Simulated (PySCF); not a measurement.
# What KT2 and PBE0 cost for C7H16Ge

C7H16Ge (SMILES CCC1C[CH2][GeH2][CH2]C1) has 24 atoms, and is taken here as neutral and with spin multiplicity 1. An NMR calculation at the PBE0/pcSseg-1 level (240 basis functions) needed 54 s in PySCF, on 1 thread of an Arm Neoverse V2. Every run below took under five minutes.

Neighbour distances: Ge–C 1.96 Å, C–C 1.52 to 1.54 Å, Ge–H 1.54 to 1.55 Å, C–H 1.10 to 1.11 Å. NMR calculations, run with PySCF 2.14.0 (with in-house routines). Settings: pcSseg-1 (240 functions); density fitting. Each one ran with 1 thread of an Arm Neoverse V2.

| Method | Mean C shielding (ppm) | Mean H shielding (ppm) | HOMO–LUMO gap (eV) | Wall time | Notes |
| --- | --- | --- | --- | --- | --- |
| KT2 | 155.0 | 29.64 | 6.71 | 66 s |  |
| PBE0 | 158.3 | 29.84 | 8.78 | 54 s | also field gradients |

No ratio is drawn from the two times, since the runs differ in settings.

Times are wall-clock times, each measured once on a shared host, where other jobs can slow it. The results hold for the settings shown, and need not be converged.
